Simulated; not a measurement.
# Timings for C2H2O2S: wPBEh and r²SCAN50

C2H2O2S has 7 atoms, and is taken here as neutral and with spin multiplicity 3, which need not be its ground state. A run at the r²SCAN50-D3(BJ)-ATM/def2-mTZVPP level (123 basis functions) took 11 s, on 2 threads of an Arm Neoverse V1. Every run below took under a minute.

Neighbour distances: C–S 1.64 Å, C–O 1.29 to 1.32 Å, C–C 1.44 Å, O–H 0.97 to 0.98 Å. Single points, run with an electronic-structure code. Settings: unrestricted. Each one ran with 2 threads of an Arm Neoverse V1.
- wPBEh (def2-SVP, 84 functions; scalar-relativistic): 7.0 s; energy −626.34697 hartree
- r²SCAN50-D3(BJ)-ATM (def2-mTZVPP, 123 functions; also forces): 11 s; energy −625.77874 hartree, dipole 1.62 D

No ratio is drawn from the two times, since the runs differ in settings.

The r²SCAN50-D3(BJ)-ATM/def2-mTZVPP run was launched with `dft run in.yaml --threads 2 --pin off --events-out ev --progress --plain --max-ram 4352MiB`.

Each time is the wall time of a single run on a shared host, where other jobs can slow it. The times of the program are those of a development build of December 2026. Unless noted, its times include a search for a lower state from other starts. The results hold for the settings shown, and need not be converged.
